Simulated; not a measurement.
BSiH4F3: results and run times by method

BSiH4F3 has 9 atoms, and is taken here as neutral and with spin multiplicity 1. A run at the CCSD(T)/def2-TZVPP level (222 basis functions) took 1.8 min, on 4 threads of an Arm Neoverse V1. Every run below took under five minutes.

Neighbour distances: B–Si 2.22 Å, B–F 1.33 to 1.64 Å, Si–H 1.48 Å. No bond of normal length joins BSiH3F3 and H, which come within 1.11 Å. The geometry comes from a search for a transition state. Single points, run with an electronic-structure code. Each one ran with 4 threads of an Arm Neoverse V1.

Method     Basis                       Energy (hartree)  Correlation energy (hartree)  HOMO–LUMO gap (eV)  Wall time  Notes
LDA        def2-TZVPP (222 functions)  −613.14199        –                             –                   0.90 s
PBE-D4     def2-TZVPP (222 functions)  −616.02891        –                             –                   1.5 s
B97M-V     def2-TZVPP (222 functions)  −616.32517        –                             –                   7.0 s
r²SCAN-D4  def2-TZVPP (222 functions)  −616.33719        –                             –                   2.8 s
HF         STO-3G (33 functions)       −606.41212        –                             –                   0.10 s
B3LYP-D4   def2-TZVPP (222 functions)  −616.53571        –                             –                   1.9 s
PBE0-D4    def2-TZVPP (222 functions)  −616.05751        –                             7.70                2.1 s
ωB97M-V    def2-TZVPP (222 functions)  −616.38178        –                             –                   6.5 s
B2PLYP     def2-TZVPP (222 functions)  −616.19038        –                             –                   3.8 s      9 frozen orbitals
MP2        def2-QZVPP (418 functions)  −615.58940        −1.10661                      –                   15 s       9 frozen orbitals
RPA@PBE    def2-TZVPP (222 functions)  −615.98527        −1.59775                      –                   3.6 s      9 frozen orbitals
CCSD(T)    def2-TZVPP (222 functions)  −615.53446        −1.07501                      –                   1.8 min    9 frozen orbitals

At the same numerical settings on the same kind of machine, B2PLYP/def2-TZVPP took about 2.5 times as long as PBE-D4/def2-TZVPP, RPA@PBE/def2-TZVPP about 2.4 times and CCSD(T)/def2-TZVPP about 72 times. No ratio to PBE-D4/def2-TZVPP is drawn for MP2/def2-QZVPP, since the runs differ in settings.

The CCSD(T)/def2-TZVPP run was launched with:
    dft run in.yaml --threads 4 --pin off --events-out ev --progress --plain --max-ram 9574MiB

Each time is the wall time of a single run on a host shared with other jobs, which makes it rough. The program was a development build of December 2026, and later builds may differ in speed. Unless noted, its times include a search for a lower state from other starts. Results belong to these settings; their convergence is not shown here.
